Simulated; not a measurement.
# The cost of calculations on C4H8S

C4H8S (SMILES CCC=CS) has 13 atoms, and is taken here as neutral and with spin multiplicity 1. A run at the CCSD(T)/def2-TZVPP level (278 basis functions) finished in 95 s, on 4 threads of an Intel Xeon Platinum 8559C (Emerald Rapids).

Neighbour distances: C–S 1.75 Å, C–C 1.33 to 1.52 Å, S–H 1.34 Å, C–H 1.09 to 1.10 Å. Single points, computed with an electronic-structure code. Each one ran with 4 threads of an Intel Xeon Platinum 8559C (Emerald Rapids).

| Method | Basis | Energy (hartree) | Correlation energy (hartree) | HOMO–LUMO gap (eV) | Dipole (D) | Wall time | Notes |
| --- | --- | --- | --- | --- | --- | --- | --- |
| LDA | def2-TZVPP (278 functions) | −552.61933 | – | 4.33 | – | 0.95 s |  |
| BLYP-D4 | def2-TZVPP (278 functions) | −555.41360 | – | 4.40 | – | 1.3 s |  |
| B97M-V | def2-TZVPP (278 functions) | −555.38733 | – | 4.92 | – | 5.0 s |  |
| r²SCAN-D4 | def2-TZVPP (278 functions) | −555.35759 | – | 4.81 | 1.30 | 2.9 s | also forces |
| CAM-B3LYP-D4 | def2-TZVPP (278 functions) | −555.40650 | – | 8.82 | – | 2.6 s |  |
| HSE06-D4 | def2-TZVPP (278 functions) | −555.13783 | – | 5.68 | – | 2.3 s |  |
| PBE0-D4 | def2-TZVPP (278 functions) | −555.15563 | – | 6.45 | – | 2.2 s |  |
| B2PLYP | def2-TZVPP (278 functions) | −555.20426 | – | – | – | 4.0 s | 9 frozen orbitals |
| MP2 | def2-QZVPP (538 functions) | −554.64014 | −0.91212 | – | – | 21 s | 9 frozen orbitals |
| RPA@PBE | def2-TZVPP (278 functions) | −555.09476 | −1.43740 | – | – | 4.1 s | 9 frozen orbitals |
| CCSD(T) | def2-TZVPP (278 functions) | −554.65893 | −0.94946 | – | – | 95 s | 9 frozen orbitals |

With matching settings and hardware, B2PLYP/def2-TZVPP took about 3.0 times as long as BLYP-D4/def2-TZVPP, RPA@PBE/def2-TZVPP about 3.1 times and CCSD(T)/def2-TZVPP about 73 times. No ratio to BLYP-D4/def2-TZVPP is drawn for r²SCAN-D4/def2-TZVPP or MP2/def2-QZVPP, since the runs differ in settings.

The CCSD(T)/def2-TZVPP run was launched with `dft run in.yaml --threads 4 --pin off --events-out ev --progress --plain --max-ram 10444MiB`.

Each time is the wall time of a single run on a shared host, where other jobs can slow it. The times of the program are those of a development build of December 2026. Unless noted, its times include a search for a lower state from other starts. The results hold for the settings shown, and need not be converged.
